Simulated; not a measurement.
# CH6AlNSSi at 11 levels of theory: results, times and hardware

CH6AlNSSi has 11 atoms, and is taken here as neutral and with spin multiplicity 1. A run at the CCSD(T)/def2-TZVPP level (272 basis functions) finished in 4.1 min, on 4 threads of an Arm Neoverse N1.

Neighbour distances include: Si–S 2.15 Å, Al–S 2.19 Å, Al–Si 2.61 Å, Si–N 1.73 Å. Single points, computed with an electronic-structure code. Each one ran with 4 threads of an Arm Neoverse N1.

| Method | Basis | Energy (hartree) | Correlation energy (hartree) | HOMO–LUMO gap (eV) | Dipole (D) | Wall time | Notes |
| --- | --- | --- | --- | --- | --- | --- | --- |
| LDA | def2-TZVPP (272 functions) | −1022.34292 | – | 4.22 | – | 2.7 s |  |
| revPBE-D4 | def2-TZVPP (272 functions) | −1026.57109 | – | 4.35 | – | 4.4 s |  |
| B97M-V | def2-TZVPP (272 functions) | −1026.52668 | – | 4.80 | – | 20 s |  |
| r²SCAN-D4 | def2-TZVPP (272 functions) | −1026.63113 | – | 4.88 | 2.37 | 11 s | also forces |
| BHLYP-D4 | def2-TZVPP (272 functions) | −1026.72122 | – | 8.08 | – | 7.0 s |  |
| HSE06-D4 | def2-TZVPP (272 functions) | −1026.25746 | – | 5.49 | – | 7.5 s |  |
| PBE0-D4 | def2-TZVPP (272 functions) | −1026.28331 | – | 6.26 | – | 7.0 s |  |
| B2PLYP | def2-TZVPP (272 functions) | −1026.31709 | – | – | – | 12 s | 17 frozen orbitals |
| MP2 | def2-QZVPP (504 functions) | −1025.21498 | −0.80405 | – | – | 42 s | 17 frozen orbitals |
| RPA@PBE | def2-TZVPP (272 functions) | −1025.59206 | −1.27838 | – | – | 11 s | 17 frozen orbitals |
| CCSD(T) | def2-TZVPP (272 functions) | −1025.21160 | −0.83257 | – | – | 4.1 min | 17 frozen orbitals |

On like hardware and at like settings, B2PLYP/def2-TZVPP took about 4.5 times as long as LDA/def2-TZVPP, RPA@PBE/def2-TZVPP about 4.1 times and CCSD(T)/def2-TZVPP about 93 times. No ratio to LDA/def2-TZVPP is drawn for r²SCAN-D4/def2-TZVPP or MP2/def2-QZVPP, since the runs differ in settings.

The CCSD(T)/def2-TZVPP run was launched with `dft run in.yaml --threads 4 --pin off --events-out ev --progress --plain --max-ram 10444MiB`.

Each time is the wall time of a single run on a host shared with other jobs, which makes it rough. The times of the program are those of a development build of December 2026. Unless noted, its times include a search for a lower state from other starts. Results belong to these settings; their convergence is not shown here.
